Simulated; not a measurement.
# SiH4SO3: results and run times by method

SiH4SO3 (SMILES OS[SiH](O)O) has 9 atoms, and is taken here as neutral and with spin multiplicity 1. A run at the r²SCAN-D4/def2-SVP level (98 basis functions) finished in 1.4 s, on 2 threads of an Intel Xeon at 2.7 GHz. Every run below took under ten seconds.

Neighbour distances include: Si–S 2.17 Å, S–O 1.71 Å, Si–O 1.61 Å, Si–H 1.45 Å. Single points, computed with an electronic-structure code. Hardware for each run: 2 threads of an Intel Xeon at 2.7 GHz.

| Method | Basis | Energy (hartree) | Wall time | Notes |
| --- | --- | --- | --- | --- |
| r²SCAN-D4 | def2-SVP (98 functions) | −915.28315 | 1.4 s | no search from other starts |
| HF | STO-3G (37 functions) | −902.63731 | 0.22 s |  |

No ratio is drawn from the two times, since the runs differ in settings.

The r²SCAN-D4/def2-SVP run was launched with `dft run input.yaml --threads 2 --pin off --max-ram 4350MiB --events-out events.jsonl --progress --plain --runs-dir runs`.

Times are wall-clock times, each measured once on a shared host, where other jobs can slow it. The program was a development build of December 2026, and later builds may differ in speed. Unless noted, its times include a search for a lower state from other starts. Results belong to these settings; their convergence is not shown here.
